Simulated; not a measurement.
# The cost of calculations on B6N

B6N has 7 atoms, and is taken here as neutral and with spin multiplicity 4, which need not be its ground state. A run at the PBE0/def2-TZVPP level (217 basis functions) took 15 s, on 4 threads of an Arm Neoverse V1. Every run below took under a minute.

Neighbour distances: B–N 1.34 Å, B–B 1.52 to 1.90 Å. Single points with forces, run with an electronic-structure code. Hardware for each run: 4 threads of an Arm Neoverse V1.

| Method | Basis | Energy (hartree) | Dipole (D) | Wall time | Notes |
| --- | --- | --- | --- | --- | --- |
| PBE-D3(BJ)-ATM | 6-31G (63 functions) | −203.23621 | 0.60 | 1.8 s | restricted open-shell; no search from other starts |
| PBE0 | def2-TZVPP (217 functions) | −203.37079 | 0.48 | 15 s | unrestricted |

No ratio is drawn from the two times, since the runs differ in settings.

The PBE0/def2-TZVPP run was launched with `dft run in.yaml --threads 4 --pin off --events-out ev --progress --plain --max-ram 4787MiB`.

Times are wall-clock times, each measured once on a host shared with other jobs, which makes it rough. The times of the program are those of a development build of December 2026. Unless noted, its times include a search for a lower state from other starts. The results hold for the settings shown, and need not be converged.
